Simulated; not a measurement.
# How long does r²SCAN take for AlSiH3O?

AlSiH3O (SMILES [OH][Al][SiH2+]) has 6 atoms, and is taken here with a charge of +1 and with spin multiplicity 2. A run at the r²SCAN-D4/def2-SVP level (65 basis functions) needed 7.5 s, on 1 thread of an Intel Xeon at 2.5 GHz (Skylake/Cascade Lake). Every run below took under ten seconds.

Neighbour distances: Al–Si 2.42 Å, Al–O 1.62 Å, Si–H 1.48 Å, O–H 0.96 Å. Single points, run with an electronic-structure code. Settings: unrestricted. Each run used 1 thread of an Intel Xeon at 2.5 GHz (Skylake/Cascade Lake).

| Method | Basis | Energy (hartree) | Wall time | Notes |
| --- | --- | --- | --- | --- |
| r²SCAN-D4 | def2-SVP (65 functions) | −608.35579 | 7.5 s | no search from other starts |
| HF | STO-3G (26 functions) | −600.03157 | 1.6 s |  |

No ratio is drawn from the two times, since the runs differ in settings. A busy host probably lengthened the run of r²SCAN-D4/def2-SVP.

The r²SCAN-D4/def2-SVP run was launched with `dft run input.yaml --threads 1 --pin off --max-ram 2610MiB --events-out events.jsonl --progress --plain --runs-dir runs`.

Times are wall-clock times, each measured once on a host shared with other jobs, which makes it rough. The program was a development build of December 2026, and later builds may differ in speed. Unless noted, its times include a search for a lower state from other starts. The results hold for the settings shown, and need not be converged.
